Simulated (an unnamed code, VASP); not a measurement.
# Ti16O32: results and run times by method

The system is a slab of composition Ti16O32. A run at the HSE06 level (48 atoms, 4×2×1 k mesh) finished in 32 s in the unnamed code, on one NVIDIA GB200 GPU and 8 threads of an Arm Neoverse V2.

Cell: 48 atoms, edges of 2.939, 6.493 and 38.266 Å, angles of 90°. Single point with forces, populations and analysis of states, run with the unnamed code. Settings: plane waves to 420 eV with PAW; a 4×2×1 k mesh; no spin polarisation. HSE06 took 32 s on one NVIDIA GB200 GPU and 8 threads of an Arm Neoverse V2. Result: gap 3.50 eV, largest force 0.314 eV/Å.

Another structure of this composition: 48 atoms, edges of 5.918, 6.497 and 28.279 Å, angles of 90°. Single point with forces and stress, run with VASP 6.6.1. Settings: plane waves to 520 eV with PAW (O, Ti_sv); a 3×3×1 k mesh; no spin polarisation; PBE-D3(BJ). Result: gap 1.44 eV, largest force 3.581 eV/Å.

The forces show that the atoms are well away from equilibrium.

The HSE06 run was launched with `dft run in.yaml --threads 8 --pin off --max-ram 118750MiB --runs-dir r --events-out ev --progress --plain --backend cuda --devices 0, --max-vram 170GiB`.

Times are wall-clock times, each measured once on a shared host, where other jobs can slow it. Other jobs may have used the GPU too. The unnamed code was a development build of December 2026, and later builds may differ in speed. Gaps lie between the cell's highest filled and lowest empty level on the k mesh. Results belong to these settings; their convergence is not shown here.
